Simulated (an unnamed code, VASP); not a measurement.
# What PBE and HSE06 cost for C2Cl2

The system is a slab of composition C2Cl2. A run at the HSE06 level (4 atoms, 9×9×1 k mesh) needed 43 s in the unnamed code, on 4 threads of an Intel Xeon 6975P-C (Granite Rapids).

Cell: 4 atoms, edges of 2.905, 2.905 and 31.714 Å, angles of 90°, 90° and 120°. Single points with forces, stress and bands on a path, computed with the unnamed code. Settings: no spin polarisation.

| Method | Basis | k mesh | Gap (eV) | Largest force (eV/Å) | Wall time | Hardware | Notes |
| --- | --- | --- | --- | --- | --- | --- | --- |
| PBE | PAW, 420 eV | 12×12×1 | 1.55 | 0.199 | 2.9 s | 4 threads, Arm Neoverse V1 |  |
| r²SCAN | PAW, 500 eV | 12×12×1 | 1.77 | 0.003 | 4.8 s | 4 threads, Arm Neoverse V1 |  |
| HSE06 | PAW, 420 eV | 9×9×1 | 2.82 | 0.155 | 43 s | 4 threads, Intel Xeon 6975P-C (Granite Rapids) | also fields on a grid |
| PBE0 | PAW, 420 eV | 9×9×1 | 3.56 | 0.161 | 79 s | 4 threads, Arm Neoverse V1 | also fields on a grid |

No ratio to PBE is drawn for r²SCAN, HSE06 or PBE0, since the runs differ in hardware or settings.

The cell is the same as above. Single points with forces and stress, computed with VASP 6.6.1. Settings: no spin polarisation.

| Method | Basis | k mesh | Gap (eV) | Largest force (eV/Å) | Hardware |
| --- | --- | --- | --- | --- | --- |
| PBE | PAW (C, Cl), 520 eV | 12×12×1 | 1.58 | 0.086 | 1 MPI rank, Intel Xeon |
| r²SCAN | PAW (C, Cl), 580 eV | 12×12×1 | 1.79 | 0.095 | 1 MPI rank, Intel Xeon |
| HSE06 | PAW (C, Cl), 520 eV | 9×9×1 | 2.84 | 0.289 | 1 MPI rank, Intel Xeon (Emerald Rapids) |

The starting cell is the same as above. Relaxation of the atoms and part of the cell, computed with the unnamed code. Settings: plane waves to 420 eV with PAW; a 6×6×1 k mesh; no spin polarisation. HSE06 took 2.2 min on 4 threads of an Arm Neoverse V1. Result: gap 2.74 eV.

Another structure of this composition, at the start: 4 atoms, edges of 2.912, 2.912 and 31.714 Å, angles of 90°, 90° and 120°. Relaxations of the atoms and part of the cell, computed with the unnamed code. Settings: a 12×12×1 k mesh; no spin polarisation. Hardware for each run: 4 threads of an Arm Neoverse V1.

| Method | Basis | Gap (eV) | Wall time |
| --- | --- | --- | --- |
| PBEsol | PAW, 420 eV | 1.38 | 5.5 s |
| r²SCAN | PAW, 500 eV | 1.77 | 19 s |

No cost ratio is given, since the runs differ in settings.

The HSE06 (unnamed code, single point) run was launched with `dft run input.yaml --threads 4 --pin off --max-ram 5529MiB --backend cpu --events-out ev --progress --plain --runs-dir out`.

Each time is the wall time of a single run on a shared host, where other jobs can slow it. The unnamed code was a development build of December 2026, and later builds may differ in speed. Gaps lie between the cell's highest filled and lowest empty level on the k mesh. Results belong to these settings; their convergence is not shown here.
